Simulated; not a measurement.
# The cost of calculations on C2H3BO2

C2H3BO2 (SMILES OBC#CO) has 8 atoms, and is taken here as neutral and with spin multiplicity 1. A run at the CCSD(T)/def2-TZVPP level (197 basis functions) finished in 82 s, on 2 threads of an Arm Neoverse V1.

Neighbour distances include: C–O 1.29 Å, B–O 1.36 Å, C–C 1.21 Å, B–C 1.51 Å. Single points, computed with an electronic-structure code. Hardware for each run: 2 threads of an Arm Neoverse V1.

| Method | Basis | Energy (hartree) | Correlation energy (hartree) | HOMO–LUMO gap (eV) | Dipole (D) | Wall time | Notes |
| --- | --- | --- | --- | --- | --- | --- | --- |
| LDA | def2-TZVPP (197 functions) | −251.33372 | – | 4.80 | – | 1.2 s |  |
| revPBE-D4 | def2-TZVPP (197 functions) | −253.33918 | – | 4.90 | – | 2.0 s |  |
| B97M-V | def2-TZVPP (197 functions) | −253.36602 | – | 5.47 | – | 9.0 s |  |
| r²SCAN-D4 | def2-TZVPP (197 functions) | −253.26258 | – | 5.40 | 4.08 | 4.8 s | also forces |
| BHLYP-D4 | def2-TZVPP (197 functions) | −253.27119 | – | 9.18 | – | 2.9 s |  |
| HSE06-D4 | def2-TZVPP (197 functions) | −253.09833 | – | 6.25 | – | 3.0 s |  |
| PBE0-D4 | def2-TZVPP (197 functions) | −253.11102 | – | 7.03 | – | 2.8 s |  |
| PBE-QIDH | def2-TZVPP (197 functions) | −253.06672 | – | – | – | 5.5 s | 5 frozen orbitals |
| MP2 | def2-QZVPP (375 functions) | −252.92608 | −0.93078 | – | – | 17 s | 5 frozen orbitals |
| RPA@PBE | def2-TZVPP (197 functions) | −253.28139 | −1.35102 | – | – | 5.5 s | 5 frozen orbitals |
| CCSD(T) | def2-TZVPP (197 functions) | −252.90366 | −0.91970 | – | – | 82 s | 5 frozen orbitals |

On like hardware and at like settings, PBE-QIDH/def2-TZVPP took about 4.6 times as long as LDA/def2-TZVPP, RPA@PBE/def2-TZVPP about 4.6 times and CCSD(T)/def2-TZVPP about 68 times. No ratio to LDA/def2-TZVPP is drawn for r²SCAN-D4/def2-TZVPP or MP2/def2-QZVPP, since the runs differ in settings.

The CCSD(T)/def2-TZVPP run was launched with `dft run in.yaml --threads 2 --pin off --events-out ev --progress --plain --max-ram 4352MiB`.

Times are wall-clock times, each measured once on a host shared with other jobs, which makes it rough. The times of the program are those of a development build of December 2026. Unless noted, its times include a search for a lower state from other starts. The results hold for the settings shown, and need not be converged.
